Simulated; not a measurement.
# What PBEsol and HSE06 cost for Zr31O65

The system is a supercell of composition Zr31O65 with a charge of −1 per cell. A run at the HSE06 level (96 atoms, 1×1×1 shifted k mesh) took 1.9 min, on one NVIDIA GB300 GPU and 8 threads of an Arm Neoverse V2. Every run below took under five minutes.

Cell: 96 atoms, edges of 10.256, 10.423 and 10.590 Å, angles of 90°, 99.6° and 90°, 11.63 Å³ per atom. Single point with forces, populations and analysis of states, computed with an electronic-structure code. Settings: plane waves to 420 eV with PAW; a 1×1×1 shifted k mesh; spin-polarised; symmetry off. HSE06 took 1.9 min on one NVIDIA GB300 GPU and 8 threads of an Arm Neoverse V2. Result: gap 2.02 eV, largest force 1.578 eV/Å, net moment 1.00 μB.

The forces show that the atoms are well away from equilibrium.

Starting cell: 96 atoms, edges of 10.256, 10.423 and 10.590 Å, angles of 90°, 99.6° and 90°, 11.63 Å³ per atom. Its atoms' positions may differ from those above. Relaxation of the atoms, run with an electronic-structure code. Further output: populations. Settings: plane waves to 420 eV with PAW; a 1×1×1 shifted k mesh; spin-polarised; symmetry off. PBEsol took 42 s on one NVIDIA GB300 GPU and 8 threads of an Arm Neoverse V2. Result: gap 0.60 eV, net moment 1.00 μB.

The HSE06 run was launched with `dft run in.yaml --threads 8 --pin off --max-ram 118750MiB --runs-dir r --events-out ev --progress --plain --backend cuda --devices 0,`.

Times are wall-clock times, each measured once on a host shared with other jobs, which makes it rough. Other jobs may have used the GPU too. The times of the program are those of a development build of December 2026. With spin, its times can include a search for a lower state. Gaps lie between the cell's highest filled and lowest empty level on the k mesh. Results belong to these settings; their convergence is not shown here.
